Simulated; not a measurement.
# CH6FKSi2 at 2 levels of theory: results, times and hardware

CH6FKSi2 (SMILES C[SiH](F)[SiH2][K]) has 11 atoms, and is taken here as neutral and with spin multiplicity 1. A run at the r²SCAN-D4/def2-SVP level (118 basis functions) took 3.6 s, on 2 threads of an Arm Neoverse V1. Every run below took under ten seconds.

Neighbour distances include: K–Si 3.15 Å, Si–Si 2.27 Å, Si–F 1.66 Å, Si–C 1.90 Å. Single points, computed with an electronic-structure code. Each run used 2 threads of an Arm Neoverse V1.

| Method | Basis | Energy (hartree) | Wall time | Notes |
| --- | --- | --- | --- | --- |
| r²SCAN-D4 | def2-SVP (118 functions) | −1320.00788 | 3.6 s | no search from other starts |
| HF | STO-3G (47 functions) | −1303.26052 | 0.24 s |  |

No ratio is drawn from the two times, since the runs differ in settings.

The r²SCAN-D4/def2-SVP run was launched with `dft run input.yaml --threads 2 --pin off --max-ram 4350MiB --events-out events.jsonl --progress --plain --runs-dir runs`.

Each time is the wall time of a single run on a host shared with other jobs, which makes it rough. The times of the program are those of a development build of December 2026. Unless noted, its times include a search for a lower state from other starts. Results belong to these settings; their convergence is not shown here.
